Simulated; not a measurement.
TiSi9NH14Cl3 at 10 levels of theory: results, times and hardware

TiSi9NH14Cl3 has 28 atoms, and is taken here as neutral and with spin multiplicity 1. A run at the CCSD(T)/def2-SVP level (265 basis functions) needed 12 s, on one NVIDIA H100 GPU and 11 threads of an AMD EPYC 7R13 (Zen 3). Every run below took under a minute.

Neighbour distances include: Ti–Cl 2.17 to 2.20 Å, Ti–Si 3.14 Å, Ti–N 1.81 Å, Si–Si 2.35 to 2.38 Å. Single points, run with an electronic-structure code. Hardware for each run: one NVIDIA H100 GPU and 11 threads of an AMD EPYC 7R13 (Zen 3).

Method     Basis                     Energy (hartree)  Dipole (D)  Wall time  Notes
LDA        def2-TZVPP                −4881.79832       2.68        13 s       also forces
PBE-D4     def2-TZVPP                −4897.05421       2.55        5.6 s      also forces
B97M-V     def2-TZVPP                −4897.96638       2.43        8.9 s      also forces
r²SCAN-D4  def2-TZVPP                −4898.83250       2.64        5.6 s      also forces
B3LYP-D4   def2-TZVPP                −4899.49519       2.58        5.9 s      also forces
PBE0-D4    def2-TZVPP                −4897.42251       2.62        7.1 s      also forces
ωB97M-V    def2-TZVPP                −4898.80740       2.54        11 s       also forces
B2PLYP     def2-TZVPP                −4897.47133       –           8.1 s
MP2        def2-TZVPP                −4892.65565       –           12 s
CCSD(T)    def2-SVP (265 functions)  −4890.77816       –           12 s

No ratio to PBE-D4/def2-TZVPP is drawn for the higher levels, because of different settings or a GPU on a shared host.

Times are wall-clock times, each measured once on a shared host, where other jobs can slow it. Other jobs may have used the GPU too. The program was a development build of December 2026, and later builds may differ in speed. Unless noted, its times include a search for a lower state from other starts. The results hold for the settings shown, and need not be converged.
